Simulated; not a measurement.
# How long does MP2 take for C4H12Al2F2?

C4H12Al2F2 has 20 atoms, and is taken here with a charge of +1 and with spin multiplicity 2. A run at the MP2/def2-QZVPP level (842 basis functions) finished in 25 s, on one NVIDIA H100 GPU and 2 threads of an AMD EPYC 7R13 (Zen 3).

Neighbour distances include: Al–Al 2.81 Å, Al–F 1.83 Å, Al–C 1.94 to 1.95 Å, C–C 1.53 Å. Single points, computed with an electronic-structure code. Settings: unrestricted. Each one ran with one NVIDIA H100 GPU and 2 threads of an AMD EPYC 7R13 (Zen 3).

| Method | Basis | Energy (hartree) | Correlation energy (hartree) | Wall time | Notes |
| --- | --- | --- | --- | --- | --- |
| PBE-D4 | def2-TZVPP (438 functions) | −843.55344 | – | 7.0 s |  |
| r²SCAN-D4 | def2-TZVPP (438 functions) | −844.01114 | – | 7.0 s |  |
| B3LYP-D4 | def2-TZVPP (438 functions) | −844.31367 | – | 7.5 s |  |
| PBE0-D4 | def2-TZVPP (438 functions) | −843.61561 | – | 8.0 s |  |
| ωB97M-V | def2-TZVPP (438 functions) | −844.02579 | – | 19 s |  |
| B2PLYP | def2-TZVPP (438 functions) | −843.72640 | – | 20 s | 16 frozen orbitals |
| MP2 | def2-TZVPP (438 functions) | −842.55907 | −1.34428 | 8.0 s | 16 frozen orbitals |
| MP2 | def2-QZVPP (842 functions) | −842.69664 | −1.44773 | 25 s | 16 frozen orbitals |

No ratio to PBE-D4/def2-TZVPP is drawn for the higher levels, because of different settings or searches for a lower state.

The MP2/def2-QZVPP run was launched with `dft run in.yaml --threads 2 --pin off --events-out ev --progress --plain --max-ram 22528MiB --backend cuda --devices 0, --max-vram 18GiB`.

Times are wall-clock times, each measured once on a host shared with other jobs, which makes it rough. Other jobs may have used the GPU too. The program was a development build of December 2026, and later builds may differ in speed. Unless noted, its times include a search for a lower state from other starts. The results hold for the settings shown, and need not be converged.
